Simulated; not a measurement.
# BaMg2Pb2: results and run times by method

The system is a crystal of composition BaMg2Pb2. A relaxation of cell and atoms at the r²SCAN level (10 atoms, 6×6×3 k mesh) took 56 s, on 4 threads of an Intel Xeon Platinum 8488C (Sapphire Rapids).

Starting cell: 10 atoms, space group P4/nmm, edges of 5.000, 5.000 and 12.110 Å, angles of 90°, 30.27 Å³ per atom. Relaxations of cell and atoms, computed with an electronic-structure code. Settings: no spin polarisation.
- PBE (plane waves to 420 eV with PAW; 8×8×4 mesh; also fields on a grid): 14 min on 1 thread of an Intel Xeon at 2.5 GHz (Skylake/Cascade Lake); relaxed volume 31.34 Å³/atom, no gap
- r²SCAN (plane waves to 500 eV with PAW (an earlier set); 6×6×3 mesh): 56 s on 4 threads of an Intel Xeon Platinum 8488C (Sapphire Rapids); relaxed volume 30.59 Å³/atom, no gap

No ratio is drawn from the two times, since the runs differ in hardware and settings.

The r²SCAN run was launched with `dft run input.yaml --threads 4 --pin off --max-ram 10240MiB --backend cpu --events-out ev --progress --plain --runs-dir out`.

Times are wall-clock times, each measured once on a shared host, where other jobs can slow it. The program was a development build of December 2026, and later builds may differ in speed. The results hold for the settings shown, and need not be converged.
